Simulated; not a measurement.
# The cost of calculations on Ag2Cl2

Ag2Cl2 has 4 atoms, and is taken here with a charge of −1 and with spin multiplicity 2. A run at the CCSD(T)/def2-SVPD level (122 basis functions) took 2.2 min, on 4 threads of an Arm Neoverse V1, building on an earlier run. Every run below took under five minutes.

Neighbour distances: Ag–Ag 2.86 Å, Ag–Cl 2.36 to 2.66 Å. Single points, computed with an electronic-structure code. Settings: unrestricted; no search from other starts; core potential; started from an earlier run. Each run used 4 threads of an Arm Neoverse V1.

| Method | Basis | Energy (hartree) | Correlation energy (hartree) | Wall time | Notes |
| --- | --- | --- | --- | --- | --- |
| BLYP-D4 | def2-TZVPD (172 functions) | −1214.55312 | – | 3.7 s |  |
| PBE-D4 | def2-TZVPD (172 functions) | −1214.26749 | – | 3.3 s |  |
| r²SCAN-D4 | def2-TZVPD (172 functions) | −1214.65572 | – | 9.5 s |  |
| HF | def2-TZVPD (172 functions) | −1211.43980 | – | 3.9 s |  |
| BHLYP-D4 | def2-TZVPD (172 functions) | −1214.42067 | – | 7.0 s |  |
| PBE0-D4 | def2-TZVPD (172 functions) | −1214.29910 | – | 6.5 s | also forces |
| r²SCANh-D4 | def2-TZVPD (172 functions) | −1214.61926 | – | 11 s |  |
| MP2 | def2-TZVPD (172 functions) | −1212.79011 | −1.35031 | 3.4 s | 10 frozen orbitals |
| RPA@PBE | def2-TZVPD (172 functions) | −1213.25263 | −1.89267 | 7.0 s | 10 frozen orbitals |
| CCSD(T) | def2-SVPD (122 functions) | −1212.10902 | −1.02857 | 2.2 min | 10 frozen orbitals |

No ratio to PBE-D4/def2-TZVPD is drawn for the higher levels, because of different settings or a start from an earlier run.

The CCSD(T)/def2-SVPD run was launched with `dft run in.yaml --threads 4 --pin off --events-out ev --progress --plain --max-ram 3916MiB`.

Times are wall-clock times, each measured once on a host shared with other jobs, which makes it rough. The program was a development build of December 2026, and later builds may differ in speed. Results belong to these settings; their convergence is not shown here.
